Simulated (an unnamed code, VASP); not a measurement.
WSi15O32: results and run times by method

The system is a supercell of composition WSi15O32 with a charge of +2 per cell. A run at the HSE06 level (48 atoms, 1×1×1 k mesh) took 19 s in the unnamed code, on 8 threads of an AMD EPYC 7R43 (Zen 3), building on an earlier run.

Cell: 48 atoms, edges of 10.098 Å, angles of 119.6°, 119.6° and 90.7°, 15.27 Å³ per atom. Single points with forces, computed with the unnamed code. Settings: a 1×1×1 k mesh; no spin polarisation. Each one ran with 8 threads of an AMD EPYC 7R43 (Zen 3).

Method  Basis                         Gap (eV)  Largest force (eV/Å)  Wall time  Notes
PBE     PAW (an earlier set), 420 eV  2.32      0.005                 1.8 s      started from an earlier run
r²SCAN  PAW (an earlier set), 500 eV  2.67      0.336                 5.8 s
HSE06   PAW (an earlier set), 420 eV  3.85      0.718                 19 s       started from an earlier run; also populations and analysis of states

No ratio to PBE is drawn for r²SCAN or HSE06, since the runs differ in settings. From PBE to HSE06 the gap goes from 2.32 to 3.85 eV.

The cell is the same as above. Single points with forces and stress, run with VASP 6.6.1. Settings: a 1×1×1 k mesh; no spin polarisation.

Method  Basis                      Largest force (eV/Å)  Notes
PBE     PAW (O, Si, W_sv), 520 eV  0.406                 also fields on a grid
r²SCAN  PAW (O, Si, W_sv), 580 eV  0.337
HSE06   PAW (O, Si, W_sv), 520 eV  0.415                 PRECFOCK = Fast

The HSE06 (unnamed code) run was launched with:
    dft run input.yaml --threads 8 --pin off --max-ram 18841MiB --backend cpu --events-out ev --progress --plain --runs-dir out

Each time is the wall time of a single run on a host shared with other jobs, which makes it rough. The unnamed code was a development build of December 2026, and later builds may differ in speed. Gaps lie between the cell's highest filled and lowest empty level on the k mesh. The 1×1×1 mesh is coarse, and a denser one would cost more. Results belong to these settings; their convergence is not shown here.
